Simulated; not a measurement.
The cost of calculations on Al48NHO71

The system is a supercell of composition Al48NHO71. A run at the HSE06 level (121 atoms, 1×1×1 k mesh) took 64 s, on one NVIDIA H100 GPU and 4 threads of an AMD EPYC 7R13 (Zen 3). Every run below took under five minutes.

Cell: 121 atoms, edges of 9.548, 9.548 and 13.014 Å, angles of 90°, 90° and 120°, 8.49 Å³ per atom. Single points with forces, populations and analysis of states, run with an electronic-structure code. Settings: no spin polarisation. Hardware for each run: one NVIDIA H100 GPU and 4 threads of an AMD EPYC 7R13 (Zen 3).

Method  Basis        k mesh         Gap (eV)  Largest force (eV/Å)  Wall time  Notes
PBE     PAW, 420 eV  1×1×1 shifted  6.88      0.277                 6.8 s      symmetry off
r²SCAN  PAW, 500 eV  1×1×1 shifted  7.74      0.685                 24 s       symmetry off
HSE06   PAW, 420 eV  1×1×1          7.58      0.696                 64 s

No ratio to PBE is drawn for r²SCAN or HSE06, since the runs differ in settings.

The HSE06 run was launched with:
    dft run in.yaml --threads 4 --pin off --max-ram 61750MiB --runs-dir r --events-out ev --progress --plain --backend cuda --devices 0, --max-vram 37GiB

Times are wall-clock times, each measured once on a shared host, where other jobs can slow it. Other jobs may have used the GPU too. The program was a development build of December 2026, and later builds may differ in speed. Gaps lie between the cell's highest filled and lowest empty level on the k mesh. The 1×1×1 mesh is coarse, and a denser one would cost more. The results hold for the settings shown, and need not be converged.
